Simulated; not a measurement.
# AlSi2H6O2Cl: results and run times by method

AlSi2H6O2Cl (SMILES [SiH3][O][Al]([Cl])[O][SiH3]) has 12 atoms, and is taken here as neutral and with spin multiplicity 1. A run at the CCSD(T)/def2-TZVPP level (314 basis functions) took 17 min, on 4 threads of an Arm Neoverse V1.

Neighbour distances: Al–Cl 2.08 Å, Si–O 1.63 Å, Al–O 1.66 Å, Si–H 1.49 Å. Single points, computed with an electronic-structure code. Each run used 4 threads of an Arm Neoverse V1.

| Method | Basis | Energy (hartree) | Correlation energy (hartree) | HOMO–LUMO gap (eV) | Dipole (D) | Wall time | Notes |
| --- | --- | --- | --- | --- | --- | --- | --- |
| LDA | def2-TZVPP (314 functions) | −1430.06972 | – | 5.28 | – | 1.9 s |  |
| revPBE-D4 | def2-TZVPP (314 functions) | −1435.74954 | – | 5.57 | – | 3.4 s |  |
| B97M-V | def2-TZVPP (314 functions) | −1435.68413 | – | 6.04 | – | 15 s |  |
| r²SCAN-D4 | def2-TZVPP (314 functions) | −1435.87402 | – | 6.27 | 0.71 | 8.0 s | also forces |
| HSE06-D4 | def2-TZVPP (314 functions) | −1435.34637 | – | 7.00 | – | 7.0 s |  |
| PBE0-D4 | def2-TZVPP (314 functions) | −1435.38104 | – | 7.77 | – | 6.5 s |  |
| r²SCAN0-D4 | def2-TZVPP (314 functions) | −1435.83981 | – | 8.27 | – | 10 s |  |
| B2PLYP | def2-TZVPP (314 functions) | −1435.47724 | – | – | – | 9.5 s | 22 frozen orbitals |
| MP2 | def2-QZVPP (574 functions) | −1434.02047 | −1.05273 | – | – | 36 s | 22 frozen orbitals |
| RPA@PBE | def2-TZVPP (314 functions) | −1434.46585 | −1.62854 | – | – | 8.5 s | 22 frozen orbitals |
| CCSD(T) | def2-TZVPP (314 functions) | −1433.98582 | −1.06515 | – | – | 17 min | 22 frozen orbitals |

On like hardware and at like settings, B2PLYP/def2-TZVPP took about 4.9 times as long as LDA/def2-TZVPP, RPA@PBE/def2-TZVPP about 4.4 times and CCSD(T)/def2-TZVPP about 520 times. No ratio to LDA/def2-TZVPP is drawn for r²SCAN-D4/def2-TZVPP or MP2/def2-QZVPP, since the runs differ in settings.

The CCSD(T)/def2-TZVPP run was launched with `dft run in.yaml --threads 4 --pin off --events-out ev --progress --plain --max-ram 11315MiB`.

Each time is the wall time of a single run on a shared host, where other jobs can slow it. The program was a development build of December 2026, and later builds may differ in speed. Unless noted, its times include a search for a lower state from other starts. Results belong to these settings; their convergence is not shown here.
